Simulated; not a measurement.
# The cost of calculations on GeH5Br

GeH5Br (SMILES Br.[GeH4]) has 7 atoms, and is taken here as neutral and with spin multiplicity 1. A run at the CCSD(T)/def2-TZVPPD level (196 basis functions) finished in 16 s, on 4 threads of an Intel Xeon 6975P-C (Granite Rapids).

Neighbour distances: Br–H 1.42 Å, Ge–H 1.53 to 1.54 Å. No bond of normal length joins HBr and GeH4, which come within 2.18 Å. Single points, computed with an electronic-structure code. Hardware for each run: 4 threads of an Intel Xeon 6975P-C (Granite Rapids).

| Method | Basis | Energy (hartree) | Correlation energy (hartree) | Wall time | Notes |
| --- | --- | --- | --- | --- | --- |
| PBE-D4 | def2-TZVPPD (196 functions) | −4653.43229 | – | 0.75 s |  |
| revPBE-D4 | def2-TZVPPD (196 functions) | −4653.77476 | – | 0.75 s |  |
| B97M-V | def2-TZVPPD (196 functions) | −4653.30137 | – | 2.5 s |  |
| r²SCAN-D4 | def2-TZVPPD (196 functions) | −4654.11894 | – | 1.2 s |  |
| HF | STO-3G (41 functions) | −4599.30035 | – | 0.10 s |  |
| B3LYP-D4 | def2-TZVPPD (196 functions) | −4654.23821 | – | 1.3 s |  |
| HSE06-D4 | def2-TZVPPD (196 functions) | −4653.58639 | – | 1.3 s |  |
| ωB97M-V | def2-TZVPPD (196 functions) | −4653.86311 | – | 3.0 s |  |
| B2PLYP | def2-TZVPPD (196 functions) | −4653.38878 | – | 2.0 s | 18 frozen orbitals |
| MP2 | def2-QZVPPD (358 functions) | −4651.92608 | −1.15433 | 6.5 s | 18 frozen orbitals |
| CCSD(T) | def2-TZVPPD (196 functions) | −4651.30195 | −0.62155 | 16 s | 18 frozen orbitals |

With matching settings and hardware, ωB97M-V/def2-TZVPPD took about 1.2 times as long as B97M-V/def2-TZVPPD, B2PLYP/def2-TZVPPD about 0.80 times and CCSD(T)/def2-TZVPPD about 6.3 times. A ratio under one can come from fewer iterations or a quieter host. No ratio to B97M-V/def2-TZVPPD is drawn for MP2/def2-QZVPPD, since the runs differ in settings.

The CCSD(T)/def2-TZVPPD run was launched with `dft run in.yaml --threads 4 --pin off --events-out ev --progress --plain --max-ram 9574MiB`.

Each time is the wall time of a single run on a shared host, where other jobs can slow it. The program was a development build of December 2026, and later builds may differ in speed. Unless noted, its times include a search for a lower state from other starts. The results hold for the settings shown, and need not be converged.
